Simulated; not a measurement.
# The cost of calculations on RbSi

The system is a periodic cell of composition RbSi. A relaxation of cell and atoms at the r²SCAN level (32 atoms, 4×4×4 k mesh) took 4.3 min, on 4 threads of an Arm Neoverse V1. Every run below took under five minutes.

Starting cell: 32 atoms, space group I4_1/acd, edges of 11.832 Å, angles of 124.7°, 124.7° and 82°, 33.62 Å³ per atom. Relaxations of cell and atoms, computed with an electronic-structure code. Settings: a 4×4×4 k mesh; no spin polarisation. Each one ran with 4 threads of an Arm Neoverse V1.

| Method | Basis | Relaxed volume (Å³/atom) | Gap (eV) | Wall time |
| --- | --- | --- | --- | --- |
| PBE | PAW, 420 eV | 34.31 | 1.14 | 2.9 min |
| r²SCAN | PAW, 500 eV | 33.60 | 1.50 | 4.3 min |

No cost ratio is given, since the runs differ in settings.

The r²SCAN run was launched with `dft run input.yaml --threads 4 --pin off --max-ram 8192MiB --backend cpu --events-out ev --progress --plain --runs-dir out`.

Times are wall-clock times, each measured once on a shared host, where other jobs can slow it. The program was a development build of December 2026, and later builds may differ in speed. Gaps are read on the k mesh, which can miss the band edges. The results hold for the settings shown, and need not be converged.
